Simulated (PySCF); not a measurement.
# PrN3H6: results and run times by method

PrN3H6 has 10 atoms, and is taken here as neutral and with spin multiplicity 1. A run at the TPSSh level (105 basis functions) finished in 10 s in PySCF, on 2 threads of an Arm Neoverse V1, building on an earlier run. Every run below took under a minute.

Neighbour distances: Pr–N 2.26 to 2.28 Å, N–H 1.02 Å. Single points with forces, run with PySCF 2.14.0. Settings: Pr lcecp-1-SVP with ECP48, N def2-SVP, H def2-SVP (105 functions); density fitting; 2 f electrons in the core, outside the multiplicity; started from an earlier run. Each run used 2 threads of an Arm Neoverse V1.

| Method | Energy (hartree) | HOMO–LUMO gap (eV) | Dipole (D) | Wall time |
| --- | --- | --- | --- | --- |
| BP86 | −200.76016 | 2.74 | 1.72 | 6.7 s |
| TPSSh | −200.69269 | 3.56 | 1.90 | 10 s |

No ratio is drawn from the two times, because of a start from an earlier run.

The TPSSh run was launched with `OMP_NUM_THREADS=2 python run.py`.

Times are wall-clock times, each measured once on a shared host, where other jobs can slow it. Results belong to these settings; their convergence is not shown here.
